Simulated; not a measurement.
# Timings for CHGeO2: r²SCAN, PBE0 and more

CHGeO2 (SMILES [O]1[CH]2[O][Ge-]12) has 5 atoms, and is taken here with a charge of −1 and with spin multiplicity 1. A run at the PBE0/def2-TZVPD level (180 basis functions) needed 4.2 s, on 1 thread of an Arm Neoverse V1. Every run below took under ten seconds.

Neighbour distances: Ge–O 1.82 Å, Ge–C 2.34 Å, C–O 1.44 Å, C–H 1.13 Å. Single points, computed with an electronic-structure code. Each run used 2 threads of an AMD EPYC 9B45 (Zen 5).

| Method | Basis | Energy (hartree) | Wall time | Notes |
| --- | --- | --- | --- | --- |
| r²SCAN-D4 | def2-SVPD (112 functions) | −2265.65567 | 0.68 s | no search from other starts |
| HF | STO-3G (34 functions) | −2237.19718 | 0.08 s |  |

No ratio is drawn from the two times, since the runs differ in settings.

Another geometry was used too. Neighbour distances: Ge–O 2.08 Å, Ge–C 2.43 Å, C–O 1.27 Å, C–H 1.11 Å. Single point, run with an electronic-structure code. Settings: def2-TZVPD (180 functions); no search from other starts. PBE0 took 4.2 s on 1 thread of an Arm Neoverse V1. Result: energy −2265.78225 hartree.

The PBE0/def2-TZVPD run was launched with `dft run input.yaml --threads 1 --pin off --max-ram 2610MiB --events-out events.jsonl --progress --plain --runs-dir runs`.

Each time is the wall time of a single run on a host shared with other jobs, which makes it rough. The times of the program are those of a development build of December 2026. Unless noted, its times include a search for a lower state from other starts. Results belong to these settings; their convergence is not shown here.
